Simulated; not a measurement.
# Hf27C3NH9O54: results and run times by method

The system is a slab of composition Hf27C3NH9O54. A run at the HSE06-D3(BJ) level (94 atoms, 1×1×1 k mesh) took 33 s, on one NVIDIA H100 GPU and 4 threads of an AMD EPYC 7R13 (Zen 3).

Cell: 94 atoms, edges of 10.776, 10.776 and 22.832 Å, angles of 90°, 90° and 60°. Single points, run with an electronic-structure code. Settings: a 1×1×1 k mesh; no spin polarisation. Each run used one NVIDIA H100 GPU and 4 threads of an AMD EPYC 7R13 (Zen 3).

| Method | Basis | Gap (eV) | Largest force (eV/Å) | Wall time | Notes |
| --- | --- | --- | --- | --- | --- |
| PBE | PAW, 420 eV | 4.36 | 0.682 | 4.5 s | also forces |
| r²SCAN | PAW, 500 eV | 4.86 | 0.767 | 7.9 s | also forces |
| HSE06-D3(BJ) | PAW, 420 eV | 6.03 | – | 33 s |  |

No ratio to PBE is drawn for r²SCAN or HSE06-D3(BJ), since the runs differ in settings. From PBE to HSE06-D3(BJ) the gap goes from 4.36 to 6.03 eV. The forces show that the atoms are well away from equilibrium.

Times are wall-clock times, each measured once on a host shared with other jobs, which makes it rough. Other jobs may have used the GPU too. The program was a development build of December 2026, and later builds may differ in speed. Gaps lie between the cell's highest filled and lowest empty level on the k mesh. Results belong to these settings; their convergence is not shown here.
